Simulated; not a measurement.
# ZnSO4 at 3 levels of theory: results, times and hardware

The system is a periodic cell of composition ZnSO4. A run at the r²SCAN level (24 atoms, 3×3×4 k mesh) finished in 70 s, on 1 thread of an Arm Neoverse V2.

Starting cell: 24 atoms, space group Pnma, edges of 8.706, 6.847 and 4.850 Å, angles of 90°, 12.05 Å³ per atom. Relaxations of cell and atoms, run with an electronic-structure code. Settings: plane waves to 420 eV with PAW; a 4×4×6 k mesh; no spin polarisation. Each one ran with 8 threads of an Intel Xeon Platinum 8488C (Sapphire Rapids).
- PBE-D3(BJ): 1.9 min; relaxed volume 11.65 Å³/atom, gap 3.95 eV
- PBEsol: 2.4 min; relaxed volume 11.45 Å³/atom, gap 4.02 eV

No ratio is drawn from the two times, because of possibly different numbers of steps.

Another cell: 24 atoms, space group Pnma, edges of 8.604, 6.746 and 4.774 Å, angles of 90°, 11.55 Å³ per atom. Single point with forces, stress, populations, fields on a grid and field gradients, run with an electronic-structure code. Settings: plane waves to 500 eV with PAW; a 3×3×4 k mesh; no spin polarisation. r²SCAN took 70 s on 1 thread of an Arm Neoverse V2. Result: gap 4.70 eV, pressure −3.5 GPa, largest force 0.599 eV/Å.

The forces show that the atoms are well away from equilibrium.

The r²SCAN run was launched with `dft run input.yaml --threads 1 --pin off --max-ram 3072MiB --backend cpu --events-out ev --progress --plain --runs-dir out`.

Times are wall-clock times, each measured once on a host shared with other jobs, which makes it rough. The times of the program are those of a development build of December 2026. Gaps are read on the k mesh, which can miss the band edges. The results hold for the settings shown, and need not be converged.
